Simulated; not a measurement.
# The cost of calculations on In2H4S2F2

In2H4S2F2 has 10 atoms, and is taken here as neutral and with spin multiplicity 1. A run at the r²SCAN-D4/def2-SVP level (136 basis functions) finished in 3.9 s, on 2 threads of an Arm Neoverse V2. Every run below took under ten seconds.

Neighbour distances: In–F 2.17 to 2.19 Å, S–S 2.05 Å, In–H 1.67 to 1.68 Å, S–H 1.34 Å. No bond of normal length joins InH2F2, In and H2S2, which come within 2.22 Å. Single points, computed with an electronic-structure code. Each one ran with 2 threads of an Arm Neoverse V2.
- r²SCAN-D4 (def2-SVP, 136 functions; no search from other starts; core potential): 3.9 s; energy −1378.45095 hartree, HOMO–LUMO gap 4.36 eV
- HF (STO-3G, 86 functions): 1.9 s; energy −12350.50759 hartree

No cost ratio is given, since the runs differ in settings.

The r²SCAN-D4/def2-SVP run was launched with `dft run input.yaml --threads 2 --pin off --max-ram 6090MiB --events-out events.jsonl --progress --plain --runs-dir runs`.

Times are wall-clock times, each measured once on a host shared with other jobs, which makes it rough. The times of the program are those of a development build of December 2026. Unless noted, its times include a search for a lower state from other starts. The results hold for the settings shown, and need not be converged.
